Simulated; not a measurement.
# The cost of calculations on SiPNH5O

SiPNH5O (SMILES O[P]N[SiH3]) has 9 atoms, and is taken here as neutral and with spin multiplicity 2. A run at the r²SCAN-D4/def2-SVP level (89 basis functions) took 2.4 s, on 2 threads of an Arm Neoverse V1.

Neighbour distances include: P–O 1.66 Å, P–N 1.68 Å, Si–N 1.74 Å, Si–H 1.46 to 1.47 Å. Single points, computed with an electronic-structure code. Settings: unrestricted. Each one ran with 2 threads of an Arm Neoverse V1.
- r²SCAN-D4 (def2-SVP, 89 functions; no search from other starts): 2.4 s; energy −763.40732 hartree
- HF (STO-3G, 33 functions): 0.16 s; energy −753.00499 hartree

No ratio is drawn from the two times, since the runs differ in settings.

The r²SCAN-D4/def2-SVP run was launched with `dft run input.yaml --threads 2 --pin off --max-ram 4350MiB --events-out events.jsonl --progress --plain --runs-dir runs`.

Each time is the wall time of a single run on a shared host, where other jobs can slow it. The times of the program are those of a development build of December 2026. Unless noted, its times include a search for a lower state from other starts. The results hold for the settings shown, and need not be converged.
